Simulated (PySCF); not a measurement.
# What M06-L and PBE0 cost for BBrF

BBrF (SMILES FB=[Br+]) has 3 atoms, and is taken here with a charge of +1 and with spin multiplicity 1. A run at the PBE0-D3(BJ)/def2-TZVP level (110 basis functions) took 1.1 s in PySCF, on 1 thread of an AMD EPYC 9R14 (Zen 4). Every run below took under ten seconds.

Neighbour distances: B–Br 1.76 Å, B–F 1.24 Å. Single points, run with PySCF 2.14.0 (with in-house routines). Settings: density fitting. Hardware for each run: 1 thread of an AMD EPYC 9R14 (Zen 4).

| Method | Basis | Energy (hartree) | HOMO–LUMO gap (eV) | Wall time |
| --- | --- | --- | --- | --- |
| M06-L | aug-cc-pVDZ (82 functions) | −2698.44833 | 7.17 | 2.6 s |
| M06 | def2-TZVP (110 functions) | −2698.49764 | 8.89 | 2.0 s |
| PBE0-D3(BJ) | def2-TZVP (110 functions) | −2698.20363 | 8.88 | 1.1 s |

No ratio to M06-L/aug-cc-pVDZ is drawn for M06/def2-TZVP or PBE0-D3(BJ)/def2-TZVP, since the runs differ in settings.

Times are wall-clock times, each measured once on a shared host, where other jobs can slow it. The results hold for the settings shown, and need not be converged.
